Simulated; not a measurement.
# Timings for YHf31HO64: PBEsol and HSE06

The system is a supercell of composition YHf31HO64 with a charge of −1 per cell. A run at the HSE06 level (97 atoms, 1×1×1 shifted k mesh) finished in 1.7 min, on one NVIDIA GB200 GPU and 8 threads of an Arm Neoverse V2. Every run below took under five minutes.

Cell: 97 atoms, edges of 10.457, 10.035 and 10.083 Å, angles of 90°, 10.91 Å³ per atom. Single point with forces, populations and analysis of states, computed with an electronic-structure code. Settings: plane waves to 420 eV with PAW; a 1×1×1 shifted k mesh; spin-polarised; symmetry off. HSE06 took 1.7 min on one NVIDIA GB200 GPU and 8 threads of an Arm Neoverse V2. Result: gap 1.56 eV, largest force 0.287 eV/Å, net moment 1.00 μB.

Starting cell: 97 atoms, edges of 10.457, 10.035 and 10.083 Å, angles of 90°, 10.91 Å³ per atom. Its atoms' positions may differ from those above. Relaxation of the atoms, run with an electronic-structure code. Further output: populations. Settings: plane waves to 420 eV with PAW; a 1×1×1 shifted k mesh; spin-polarised; symmetry off. PBEsol took 23 s on one NVIDIA GB200 GPU and 8 threads of an Arm Neoverse V2. Result: gap 0.56 eV, net moment 1.00 μB.

The HSE06 run was launched with `dft run in.yaml --threads 8 --pin off --max-ram 118750MiB --runs-dir r --events-out ev --progress --plain --backend cuda --devices 0, --max-vram 170GiB`.

Each time is the wall time of a single run on a shared host, where other jobs can slow it. Other jobs may have used the GPU too. The times of the program are those of a development build of December 2026. With spin, its times can include a search for a lower state. Gaps lie between the cell's highest filled and lowest empty level on the k mesh. The results hold for the settings shown, and need not be converged.
